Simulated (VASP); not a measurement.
# Mg9Zn7Si16P32: results and run times by method

The system is a periodic cell of composition Mg9Zn7Si16P32. A run at the HSE06 level (64 atoms, 1×1×1 k mesh) finished in 9.3 min in VASP, on one NVIDIA H100 GPU and 1 MPI rank on an Intel Xeon Platinum 8481C (Sapphire Rapids).

Cell: 64 atoms, space group P1, edges of 11.069, 11.070 and 10.366 Å, angles of 90°, 19.85 Å³ per atom. Single points with forces and stress, computed with VASP 6.6.1. Settings: no spin polarisation.

| Method | Basis | k mesh | Gap (eV) | Pressure (GPa) | Largest force (eV/Å) | Wall time | Hardware | Notes |
| --- | --- | --- | --- | --- | --- | --- | --- | --- |
| PBEsol | PAW (Mg, P, Si, Zn), 500 eV | 1×1×1 shifted | 1.84 | 0.1 | 0.020 | 16 min | 1 MPI rank, AMD EPYC 7R43 (Zen 3) | symmetry off; also fields on a grid |
| HSE06 | PAW (Mg, P, Si, Zn), 520 eV | 1×1×1 | 1.99 | 0.8 | 0.504 | 9.3 min | 1 × NVIDIA H100 + 1 MPI rank, Intel Xeon Platinum 8481C (Sapphire Rapids) | PRECFOCK = Fast |

No ratio is drawn from the two times, since the runs differ in hardware and settings. The time of HSE06 includes a first step with PBE, which took 66 s. A busy host probably lengthened the run of HSE06.

Each step of the HSE06 run was launched with `mpirun -np 1 vasp_gam > vasp.out`.

Times are wall-clock times, each measured once on a host shared with other jobs, which makes it rough. Other jobs may have used the GPU too. Gaps are read on the k mesh, which can miss the band edges. The results hold for the settings shown, and need not be converged.
